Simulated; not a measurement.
# BH2SO2 at 3 levels of theory: results, times and hardware

BH2SO2 (SMILES OB(O)[S]) has 6 atoms, and is taken here as neutral and with spin multiplicity 2. A geometry optimisation at the B3LYP-D4/def2-SVP level (70 basis functions) took 23 s, on 2 threads of an AMD EPYC 7B13 (Zen 3). Every run below took under five minutes.

Neighbour distances at the start: B–S 1.78 Å, B–O 1.41 to 1.43 Å, O–H 1.00 to 1.01 Å. Geometry optimisations, run with an electronic-structure code. Settings: unrestricted.
- PBE (def2-SVPD, 109 functions): 22 s on 2 threads of an Intel Xeon Platinum 8488C (Sapphire Rapids); energy −574.18498 hartree, dipole 1.82 D
- revPBE-D4 (def2-SVP, 70 functions): 69 s on 1 thread of an Arm Neoverse N1; energy −574.41042 hartree, dipole 1.99 D
- B3LYP-D4 (def2-SVP, 70 functions): 23 s on 2 threads of an AMD EPYC 7B13 (Zen 3); energy −574.55494 hartree, dipole 1.99 D

No ratio to PBE/def2-SVPD is drawn for B3LYP-D4/def2-SVP, since the runs differ in hardware and settings.

The B3LYP-D4/def2-SVP run was launched with `dft run input.yaml --threads 2 --pin off --max-ram 3072MiB --backend cpu --events-out ev --progress --plain --runs-dir out`.

Each time is the wall time of a single run on a shared host, where other jobs can slow it. The times of the program are those of a development build of December 2026. Unless noted, its times include a search for a lower state from other starts. The results hold for the settings shown, and need not be converged.
